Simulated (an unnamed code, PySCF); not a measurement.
# The cost of calculations on C3H9NSeSi

C3H9NSeSi (SMILES N[SiH2][Se]C1CC1) has 15 atoms, and is taken here as neutral and with spin multiplicity 1.

Neighbour distances include: Si–Se 2.29 Å, C–Se 1.94 Å, Si–N 1.71 Å, C–C 1.49 to 1.50 Å. Single points, computed with the unnamed code. Each run used 4 threads of an Arm Neoverse V1.

| Method | Basis | Energy (hartree) | Wall time | Notes |
| --- | --- | --- | --- | --- |
| r²SCAN-D4 | def2-SVP (151 functions) | −2864.89481 | 2.5 s | no search from other starts |
| HF | STO-3G (56 functions) | −2830.36530 | 0.30 s |  |

No cost ratio is given, since the runs differ in settings.

Another geometry was used too. Neighbour distances include: Si–Se 2.31 Å, C–Se 1.94 Å, Si–N 1.72 Å, C–C 1.49 to 1.50 Å. NMR calculation with field gradients, computed with PySCF 2.14.0 (with in-house routines). Settings: pcSseg-1 (178 functions); density fitting; PBE0. Result: mean C shielding 177.2 ppm, mean H shielding 29.89 ppm, HOMO–LUMO gap 6.32 eV.

The r²SCAN-D4/def2-SVP run was launched with `dft run input.yaml --threads 4 --pin off --max-ram 7830MiB --events-out events.jsonl --progress --plain --runs-dir runs`.

Each time is the wall time of a single run on a shared host, where other jobs can slow it. The unnamed code was a development build of December 2026, and later builds may differ in speed. Unless noted, its times include a search for a lower state from other starts. Results belong to these settings; their convergence is not shown here.
